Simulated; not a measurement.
Si2NH3Cl at 3 levels of theory: results, times and hardware

Si2NH3Cl (SMILES [Si]=[NH+][SiH2]Cl) has 7 atoms, and is taken here with a charge of +1 and with spin multiplicity 1. A run at the CCSD(T)/def2-TZVP level (160 basis functions) needed 23 s, on 2 threads of an Arm Neoverse V2.

Neighbour distances: Si–Cl 2.03 Å, Si–N 1.66 to 1.85 Å, Si–H 1.47 to 1.48 Å, N–H 1.03 Å. Single points, computed with an electronic-structure code. Each one ran with 2 threads of an Arm Neoverse V2.

Method   Basis                       Energy (hartree)  Correlation energy (hartree)  HOMO–LUMO gap (eV)  Wall time  Notes
PBE0     def2-TZVPD (196 functions)  −1095.11969       –                             4.78                6.6 s      also forces
CCSD(T)  def2-TZVP (160 functions)   −1094.08470       −0.64731                      –                   23 s       16 frozen orbitals

No cost ratio is given, since the runs differ in settings.

Another geometry was used too. Neighbour distances: Si–Cl 1.97 Å, Si–N 1.65 to 1.87 Å, Si–H 1.45 Å, N–H 1.02 Å. Single point, run with an electronic-structure code. Settings: def2-SVP (83 functions); no search from other starts. r²SCAN-D4 took 1.6 s on 2 threads of an Arm Neoverse V2. Result: energy −1095.03107 hartree, HOMO–LUMO gap 3.28 eV.

The CCSD(T)/def2-TZVP run was launched with:
    dft run input.yaml --threads 2 --pin off --max-ram 4350MiB --events-out events.jsonl --progress --plain --runs-dir runs

Times are wall-clock times, each measured once on a shared host, where other jobs can slow it. The program was a development build of December 2026, and later builds may differ in speed. Unless noted, its times include a search for a lower state from other starts. Results belong to these settings; their convergence is not shown here.
